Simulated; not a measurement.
How long does CCSD(T) take for PbO2?

PbO2 has 3 atoms, and is taken here as neutral and with spin multiplicity 3, which need not be its ground state. A run at the CCSD(T)/def2-TZVPP level (112 basis functions) finished in 8.0 s, on 4 threads of an Arm Neoverse V1, building on an earlier run. Every run below took under ten seconds.

Neighbour distances: Pb–O 2.32 Å, O–O 1.32 Å. Single points, computed with an electronic-structure code. Settings: unrestricted; no search from other starts; core potential; started from an earlier run. Hardware for each run: 4 threads of an Arm Neoverse V1.

Method        Basis                       Energy (hartree)  Correlation energy (hartree)  Wall time  Notes
LDA           def2-TZVP (112 functions)   −341.95762        –                             0.50 s
PBE-D4        def2-TZVP (112 functions)   −343.16964        –                             0.90 s
r²SCAN-D4     def2-TZVP (112 functions)   −343.29814        –                             2.4 s
BHLYP-D4      def2-TZVP (112 functions)   −343.07130        –                             2.5 s
CAM-B3LYP-D4  def2-TZVP (112 functions)   −343.19549        –                             1.8 s
ωB97X-V       def2-TZVP (112 functions)   −343.18526        –                             7.5 s
PBE-QIDH      def2-TZVP (112 functions)   −342.85506        –                             2.1 s      6 frozen orbitals
MP2           def2-TZVP (112 functions)   −342.34117        −0.83080                      0.95 s     6 frozen orbitals
RPA@PBE       def2-TZVP (112 functions)   −342.62818        −1.17623                      1.6 s      6 frozen orbitals
CCSD(T)       def2-TZVPP (112 functions)  −342.34468        −0.83431                      8.0 s      6 frozen orbitals

No ratio to PBE-D4/def2-TZVP is drawn for the higher levels, because of different settings or a start from an earlier run.

The CCSD(T)/def2-TZVPP run was launched with:
    dft run in.yaml --threads 4 --pin off --events-out ev --progress --plain --max-ram 3916MiB

Each time is the wall time of a single run on a shared host, where other jobs can slow it. The program was a development build of December 2026, and later builds may differ in speed. Results belong to these settings; their convergence is not shown here.
